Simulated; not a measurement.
# How long does CCSD(T) take for C5H6ClFGe?

C5H6ClFGe (SMILES FCC1=[CH][GeH2][CH]=C1Cl) has 14 atoms, and is taken here as neutral and with spin multiplicity 1. A run at the CCSD(T)/def2-SVP level (164 basis functions) took 66 s, on 4 threads of an Arm Neoverse V2. Every run below took under five minutes.

Neighbour distances include: Ge–C 1.95 to 1.96 Å, C–Cl 1.75 Å, C–F 1.38 Å, C–C 1.35 to 1.50 Å. Single points, computed with an electronic-structure code. Each run used 4 threads of an Arm Neoverse V2.
- MP2 (def2-TZVPP, 360 functions; 20 frozen orbitals): 14 s; energy −2828.69768 hartree, correlation energy −1.48907 hartree
- CCSD(T) (def2-SVP, 164 functions; 20 frozen orbitals): 66 s; energy −2827.74472 hartree, correlation energy −1.29681 hartree

No cost ratio is given, since the runs differ in settings.

Another geometry was used too. Neighbour distances include: Ge–C 1.94 to 1.95 Å, C–Cl 1.72 Å, C–F 1.38 Å, C–C 1.34 to 1.50 Å. Single point, computed with an electronic-structure code. Settings: def2-SVP (164 functions); no search from other starts. r²SCAN-D4 took 2.5 s on 4 threads of an Arm Neoverse V2. Result: energy −2830.31909 hartree.

The CCSD(T)/def2-SVP run was launched with `dft run input.yaml --threads 4 --pin off --max-ram 7830MiB --events-out events.jsonl --progress --plain --runs-dir runs`.

Times are wall-clock times, each measured once on a shared host, where other jobs can slow it. The program was a development build of December 2026, and later builds may differ in speed. Unless noted, its times include a search for a lower state from other starts. The results hold for the settings shown, and need not be converged.
